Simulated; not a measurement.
The cost of calculations on Ga4BiP3

The system is a crystal of composition Ga4BiP3. A run at the r²SCAN level (8 atoms, 6×4×4 k mesh) took 40 s, on 2 threads of an Arm Neoverse V2.

Cell: 8 atoms, space group Pmm2, edges of 4.000, 8.019 and 5.660 Å, angles of 90°, 22.70 Å³ per atom. Single points with forces, stress and bands on a path, run with an electronic-structure code. Settings: a 6×4×4 k mesh; no spin polarisation. Hardware for each run: 2 threads of an Arm Neoverse V2.

Method  Basis        Gap (eV)  Pressure (GPa)  Largest force (eV/Å)  Wall time
PBE     PAW, 420 eV  none      2.4             0.171                 20 s
r²SCAN  PAW, 500 eV  0.20      0.0             0.004                 40 s

No ratio is drawn from the two times, since the runs differ in settings.

The r²SCAN run was launched with:
    dft run input.yaml --threads 2 --pin off --max-ram 3686MiB --backend cpu --events-out ev --progress --plain --runs-dir out

Each time is the wall time of a single run on a host shared with other jobs, which makes it rough. The times of the program are those of a development build of December 2026. Gaps are read on the k mesh, which can miss the band edges. Results belong to these settings; their convergence is not shown here.
